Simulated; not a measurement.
# Timings for Pt2Te3: PBE and r²SCAN

The system is a crystal of composition Pt2Te3. A run at the r²SCAN level (10 atoms, 9×9×8 k mesh) needed 2.2 min, on 2 threads of an Intel Xeon 6975P-C (Granite Rapids). Every run below took under five minutes.

Cell: 10 atoms, space group R-3m, edges of 4.003, 4.003 and 17.120 Å, angles of 83.3°, 83.3° and 60°, 23.54 Å³ per atom. Single points with forces, stress, Bader charges and fields on a grid, computed with an electronic-structure code. Settings: plane waves to 500 eV with PAW; a 9×9×8 k mesh; no spin polarisation. Hardware for each run: 2 threads of an Intel Xeon 6975P-C (Granite Rapids).

| Method | Gap (eV) | Pressure (GPa) | Largest force (eV/Å) | Wall time |
| --- | --- | --- | --- | --- |
| PBE | none | 3.6 | 1.365 | 2.8 min |
| r²SCAN | none | 1.7 | 1.552 | 2.2 min |

No cost ratio is given, since the runs differ in settings. The forces show that the atoms are well away from equilibrium.

The r²SCAN run was launched with `dft run input.yaml --threads 2 --pin off --max-ram 4096MiB --backend cpu --events-out ev --progress --plain --runs-dir out`.

Times are wall-clock times, each measured once on a host shared with other jobs, which makes it rough. The program was a development build of December 2026, and later builds may differ in speed. Results belong to these settings; their convergence is not shown here.
